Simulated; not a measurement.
# Timings for SnBi2O5: PBE and r²SCAN

The system is a crystal of composition SnBi2O5. A run at the r²SCAN level (16 atoms, 6×6×6 k mesh) took 2.0 min, on 1 thread of an Intel Xeon 6975P-C (Granite Rapids). Every run below took under ten minutes.

Cell: 16 atoms, space group Cmc2_1, edges of 8.799, 8.799 and 5.615 Å, angles of 90°, 90° and 38°, 16.73 Å³ per atom. Single points with forces and stress, computed with an electronic-structure code. Settings: a 6×6×6 k mesh; no spin polarisation. Each one ran with 1 thread of an Intel Xeon 6975P-C (Granite Rapids).

| Method | Basis | Gap (eV) | Pressure (GPa) | Largest force (eV/Å) | Wall time | Notes |
| --- | --- | --- | --- | --- | --- | --- |
| PBE | PAW, 420 eV | 1.70 | 0.0 | 0.003 | 6.1 min | also DOS, populations and fields on a grid |
| r²SCAN | PAW, 500 eV | 2.09 | −4.5 | 0.377 | 2.0 min |  |

No ratio is drawn from the two times, since the runs differ in settings.

The r²SCAN run was launched with `dft run input.yaml --threads 1 --pin off --max-ram 2560MiB --backend cpu --events-out ev --progress --plain --runs-dir out`.

Each time is the wall time of a single run on a host shared with other jobs, which makes it rough. The program was a development build of December 2026, and later builds may differ in speed. Gaps are read on the k mesh, which can miss the band edges. The results hold for the settings shown, and need not be converged.
